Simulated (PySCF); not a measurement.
# How long does r²SCAN take for ThOF?

ThOF has 3 atoms, and is taken here with a charge of +1 and with spin multiplicity 1. A run at the r²SCAN level (115 basis functions) finished in 6.1 s in PySCF, on 2 threads of an Intel Xeon 6975P-C (Granite Rapids), building on an earlier run. Every run below took under ten seconds.

Neighbour distances: Th–F 2.05 Å, Th–O 1.81 Å. Single points with forces, run with PySCF 2.14.0. Settings: Th Stuttgart RSC 1997 with ECP60, O def2-SVP, F def2-SVP (115 functions); density fitting; started from an earlier run. Each one ran with 2 threads of an Intel Xeon 6975P-C (Granite Rapids).

| Method | Energy (hartree) | HOMO–LUMO gap (eV) | Wall time |
| --- | --- | --- | --- |
| BLYP | −582.42117 | 3.82 | 5.4 s |
| r²SCAN | −582.50563 | 4.86 | 6.1 s |

No ratio is drawn from the two times, because of a start from an earlier run.

The r²SCAN run was launched with `OMP_NUM_THREADS=2 python run.py`.

Each time is the wall time of a single run on a host shared with other jobs, which makes it rough. Results belong to these settings; their convergence is not shown here.
